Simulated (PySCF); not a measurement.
# What PBE and CCSD(T) cost for AlSiH7O4

AlSiH7O4 has 13 atoms, and is taken here as neutral and with spin multiplicity 1. A run at the CCSD(T)/def2-SVP level (127 basis functions) finished in 87 s in PySCF, on 2 threads of an Intel Xeon 6975P-C (Granite Rapids). Every run below took under five minutes.

Neighbour distances: Si–O 1.61 to 1.69 Å, Al–O 1.98 Å, Al–H 1.59 to 1.62 Å, O–H 0.96 to 0.98 Å. Single points, run with PySCF 2.14.0. Settings: density fitting. Each run used 2 threads of an Intel Xeon 6975P-C (Granite Rapids).

| Method | Basis | Energy (hartree) | Correlation energy (hartree) | HOMO–LUMO gap (eV) | Dipole (D) | Wall time | Notes |
| --- | --- | --- | --- | --- | --- | --- | --- |
| PBE-D4 | def2-TZVPP (306 functions) | −836.79879 | – | 5.11 | 3.96 | 22 s |  |
| SVWN5 | def2-TZVPP (306 functions) | −833.03680 | – | 4.94 | 3.89 | 14 s |  |
| r²SCAN-D4 | def2-TZVPP (306 functions) | −837.21701 | – | 5.96 | 4.03 | 38 s |  |
| B3LYP-D4 | def2-TZVPP (306 functions) | −837.47760 | – | 6.76 | 3.97 | 17 s |  |
| PBE0-D4 | def2-TZVPP (306 functions) | −836.85596 | – | 7.25 | 3.97 | 17 s |  |
| ωB97M-V | def2-TZVPP (306 functions) | −837.28319 | – | 10.99 | 4.03 | 2.3 min |  |
| PBE-QIDH | def2-TZVPP (306 functions) | −836.64662 | – | – | – | 24 s | 14 frozen orbitals |
| MP2 | def2-TZVPP (306 functions) | −835.95367 | −1.17771 | – | – | 5.7 s | 14 frozen orbitals |
| CCSD(T) | def2-SVP (127 functions) | −835.16280 | −0.98212 | – | – | 87 s | 14 frozen orbitals |

On like hardware and at like settings, ωB97M-V/def2-TZVPP took about 6.5 times as long as PBE-D4/def2-TZVPP, PBE-QIDH/def2-TZVPP about 1.1 times and MP2/def2-TZVPP about 0.26 times. A ratio under one can come from fewer iterations or a quieter host. No ratio to PBE-D4/def2-TZVPP is drawn for CCSD(T)/def2-SVP, since the runs differ in settings.

The CCSD(T)/def2-SVP run was launched with `python input.py`.

Each time is the wall time of a single run on a host shared with other jobs, which makes it rough. The results hold for the settings shown, and need not be converged.
